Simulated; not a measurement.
# How long does CCSD(T) take for CH2BN?

CH2BN (SMILES [BH][N+]#C) has 5 atoms, and is taken here with a charge of +1 and with spin multiplicity 2. A run at the CCSD(T)/def2-TZVP level (105 basis functions) took 18 s, on 1 thread of an Arm Neoverse V2. Every run below took under a minute.

Neighbour distances: C–N 1.22 Å, B–N 1.31 Å, C–H 1.10 Å, B–H 1.18 Å. Single points, run with an electronic-structure code. Settings: unrestricted. Each run used 1 thread of an Arm Neoverse V2.

| Method | Basis | Energy (hartree) | Correlation energy (hartree) | Wall time | Notes |
| --- | --- | --- | --- | --- | --- |
| PBE0 | def2-TZVPD (129 functions) | −118.40409 | – | 4.8 s | also forces |
| CCSD(T) | def2-TZVP (105 functions) | −118.28495 | −0.41859 | 18 s | 3 frozen orbitals |

No ratio is drawn from the two times, since the runs differ in settings.

Another geometry was used too. Neighbour distances: C–N 1.19 Å, B–N 1.32 Å, C–H 1.07 Å, B–H 1.15 Å. Single point, run with an electronic-structure code. Settings: def2-SVP (52 functions); unrestricted; no search from other starts. r²SCAN-D4 took 17 s on 1 thread of an Arm Neoverse V2. Result: energy −118.34468 hartree.

The CCSD(T)/def2-TZVP run was launched with `dft run input.yaml --threads 1 --pin off --max-ram 2610MiB --events-out events.jsonl --progress --plain --runs-dir runs`.

Times are wall-clock times, each measured once on a shared host, where other jobs can slow it. The program was a development build of December 2026, and later builds may differ in speed. Unless noted, its times include a search for a lower state from other starts. The results hold for the settings shown, and need not be converged.
